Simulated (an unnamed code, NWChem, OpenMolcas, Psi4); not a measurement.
# SiOClF2: results and run times by method

SiOClF2 has 5 atoms, and is taken here with a charge of +1 and with spin multiplicity 1. A run at the CCSD(T)/def2-SVP level (78 basis functions) needed 17 s in the unnamed code, on 1 thread of an Intel Xeon 6975P-C (Granite Rapids).

Neighbour distances: Si–Cl 2.01 Å, Si–F 1.57 Å, Si–O 1.64 Å. Single points, run with the unnamed code. Settings: def2-SVP (78 functions). Each run used 1 thread of an Intel Xeon 6975P-C (Granite Rapids).

| Method | Energy (hartree) | Correlation energy (hartree) | HOMO–LUMO gap (eV) | Wall time | Notes |
| --- | --- | --- | --- | --- | --- |
| BLYP | −1023.77441 | – | – | 8.4 s |  |
| PBE | −1023.19398 | – | – | 6.9 s |  |
| r²SCAN | −1023.60516 | – | – | 14 s |  |
| HF | −1021.32148 | – | 8.30 | 2.3 s |  |
| B3LYP | −1023.79598 | – | 1.53 | 6.6 s |  |
| PBE0 | −1023.21931 | – | 1.94 | 6.9 s |  |
| ωB97M-V | −1023.65490 | – | 6.18 | 64 s |  |
| PBE-QIDH | −1022.91121 | – | – | 11 s | 13 frozen orbitals |
| MP2 | −1022.06759 | −0.74611 | – | 5.1 s | 13 frozen orbitals |
| RPA@PBE0 | −1022.36381 | −1.10088 | – | 12 s | 13 frozen orbitals |
| CCSD(T) | −1022.19987 | −0.87839 | – | 17 s | 13 frozen orbitals |

No ratio to PBE is drawn for the higher levels, because of different settings or searches for a lower state. MP2 gives 85 % of the correlation energy of CCSD(T). The T1 diagnostic reaches 0.091, so coupled cluster is less dependable here than usual.

The geometry is the same as above. Single points, computed with Psi4 1.11. Settings: def2-SVP (78 functions).

| Method | Energy (hartree) | Correlation energy (hartree) | HOMO–LUMO gap (eV) | Hardware | Notes |
| --- | --- | --- | --- | --- | --- |
| HF | −1021.32148 | – | 8.30 | 1 thread, Intel Xeon Platinum 8259CL (Cascade Lake) |  |
| PBE0 | −1023.19834 | – | 1.31 | 1 thread, AMD EPYC 7R43 (Zen 3) |  |
| DSD-PBEP86 | −1022.67894 | – | – | 1 thread, AMD EPYC 7R43 (Zen 3) | 13 frozen orbitals; density fitting for correlation |
| MP2 | −1022.06759 | −0.74611 | – | 1 thread, Intel Xeon Platinum 8259CL (Cascade Lake) | 13 frozen orbitals |
| MP3 | −1022.07932 | −0.75784 | – | 1 thread, AMD EPYC 7R43 (Zen 3) | 13 frozen orbitals |
| CCSD | −1022.12571 | −0.80423 | – | 1 thread, Intel Xeon Platinum 8259CL (Cascade Lake) | 13 frozen orbitals |

MP2 gives 93 % of the correlation energy of CCSD. The T1 diagnostic reaches 0.091, so coupled cluster is less dependable here than usual.

The geometry is the same as above. Single points, computed with OpenMolcas 26.06. Settings: def2-SVP (78 functions). Hardware for each run: 1 thread of an AMD EPYC 7R43 (Zen 3).

| Method | Energy (hartree) | Correlation energy (hartree) | HOMO–LUMO gap (eV) | Notes |
| --- | --- | --- | --- | --- |
| revPBE | −1023.55220 | – | 0.65 |  |
| r²SCAN | −1023.60516 | – | 0.23 |  |
| HF | −1021.32148 | – | 8.30 |  |
| B3LYP | −1023.79598 | – | 1.53 |  |
| B2PLYP | −1023.29830 | – | – | 13 frozen orbitals |
| MP2 | −1022.06759 | −0.74611 | – | 13 frozen orbitals |
| CCSD(T) | −1022.19987 | −0.87839 | – | 13 frozen orbitals |

MP2 gives 85 % of the correlation energy of CCSD(T).

The geometry is the same as above. Single points, computed with NWChem 7.3.0. Settings: def2-SVP (78 functions). Each one ran with 1 thread of an Intel Xeon at 2.3 GHz.

| Method | Energy (hartree) | Correlation energy (hartree) | HOMO–LUMO gap (eV) | Notes |
| --- | --- | --- | --- | --- |
| HF | −1021.32148 | – | 8.30 |  |
| PBE0 | −1023.21931 | – | 1.94 |  |
| MP2 | −1022.06759 | −0.74611 | – | 13 frozen orbitals |
| CCSD(T) | −1022.19987 | −0.87839 | – | 13 frozen orbitals |

No ratio to HF is drawn for PBE0, MP2 or CCSD(T), since the runs differ in settings. MP2 gives 85 % of the correlation energy of CCSD(T).

The CCSD(T) (unnamed code) run was launched with `dft run input.yaml --threads 1 --pin off --max-ram 3480MiB --events-out events.jsonl --progress --plain --runs-dir runs`.

Each time is the wall time of a single run on a host shared with other jobs, which makes it rough. The unnamed code was a development build of December 2026, and later builds may differ in speed. Unless noted, its times include a search for a lower state from other starts. Results belong to these settings; their convergence is not shown here.
